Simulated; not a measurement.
# C2H2N2S at 7 levels of theory: results, times and hardware

C2H2N2S has 7 atoms, and is taken here with a charge of +1 and with spin multiplicity 2. A run at the CCSD(T)/def2-QZVPP level (358 basis functions) finished in 39 s, on one NVIDIA H100 GPU and 2 threads of an AMD EPYC 7R13 (Zen 3). Every run below took under a minute.

Neighbour distances: N–S 1.62 Å, C–N 1.32 Å, C–C 1.41 Å, C–H 1.08 Å. Single points, computed with an electronic-structure code. Settings: unrestricted.

| Method | Basis | Energy (hartree) | Correlation energy (hartree) | Wall time | Hardware | Notes |
| --- | --- | --- | --- | --- | --- | --- |
| PBE-D4 | def2-TZVPP (194 functions) | −584.43082 | – | 28 s | 2 threads, AMD EPYC 7R13 (Zen 3) |  |
| r²SCAN-D4 | def2-TZVPP (194 functions) | −584.68156 | – | 59 s | 2 threads, AMD EPYC 7R13 (Zen 3) |  |
| B3LYP-D4 | def2-TZVPP (194 functions) | −584.82888 | – | 11 s | 2 threads, AMD EPYC 7R13 (Zen 3) |  |
| PBE0-D4 | def2-TZVPP (194 functions) | −584.45822 | – | 9.5 s | 2 threads, AMD EPYC 7R13 (Zen 3) |  |
| ωB97M-V | def2-TZVPP (194 functions) | −584.72866 | – | 28 s | 2 threads, AMD EPYC 7R13 (Zen 3) |  |
| B2PLYP | def2-TZVPP (194 functions) | −584.53347 | – | 9.0 s | 2 threads, AMD EPYC 7R13 (Zen 3) | 9 frozen orbitals |
| CCSD(T) | def2-QZVPP (358 functions) | −584.02743 | −0.94763 | 39 s | 1 × NVIDIA H100 + 2 threads, AMD EPYC 7R13 (Zen 3) | 9 frozen orbitals |

No ratio to PBE-D4/def2-TZVPP is drawn for the higher levels, because of different hardware or settings or searches for a lower state. ⟨S²⟩ of the unrestricted determinant reaches 0.94, against 0.75 for a pure spin state.

The CCSD(T)/def2-QZVPP run was launched with `dft run in.yaml --threads 2 --pin off --events-out ev --progress --plain --max-ram 32768MiB --backend cuda --devices 0, --max-vram 18GiB`.

Times are wall-clock times, each measured once on a host shared with other jobs, which makes it rough. Other jobs may have used the GPU too. The program was a development build of December 2026, and later builds may differ in speed. Unless noted, its times include a search for a lower state from other starts. Results belong to these settings; their convergence is not shown here.
